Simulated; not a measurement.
# The cost of calculations on C2H3Cl3Ge

C2H3Cl3Ge has 9 atoms, and is taken here with a charge of +1 and with spin multiplicity 2. A run at the CCSD(T)/def2-SVP level (129 basis functions) took 1.8 min, on 4 threads of an Intel Xeon at 2.5 GHz, building on an earlier run. Every run below took under five minutes.

Neighbour distances: Ge–Cl 2.14 to 2.15 Å, Ge–C 1.92 Å, C–C 1.33 Å, C–H 1.09 to 1.10 Å. Single points, computed with an electronic-structure code. Settings: unrestricted; no search from other starts. Each one ran with 4 threads of an Intel Xeon at 2.5 GHz.
- PBE-D4 (def2-TZVP, 239 functions; started from an earlier run): 27 s; energy −3534.46106 hartree
- PBE0-D4 (def2-TZVP, 239 functions): 74 s; energy −3534.61451 hartree
- B2PLYP (def2-TZVP, 239 functions; 26 frozen orbitals; started from an earlier run): 33 s; energy −3534.57499 hartree
- CCSD(T) (def2-SVP, 129 functions; 26 frozen orbitals; started from an earlier run): 1.8 min; energy −3531.26745 hartree, correlation energy −0.91048 hartree

No ratio to PBE-D4/def2-TZVP is drawn for PBE0-D4/def2-TZVP, B2PLYP/def2-TZVP or CCSD(T)/def2-SVP, because of different settings or a start from an earlier run.

The CCSD(T)/def2-SVP run was launched with `dft run in.yaml --threads 4 --pin off --events-out ev --progress --plain --max-ram 4787MiB`.

Each time is the wall time of a single run on a shared host, where other jobs can slow it. The times of the program are those of a development build of December 2026. Results belong to these settings; their convergence is not shown here.
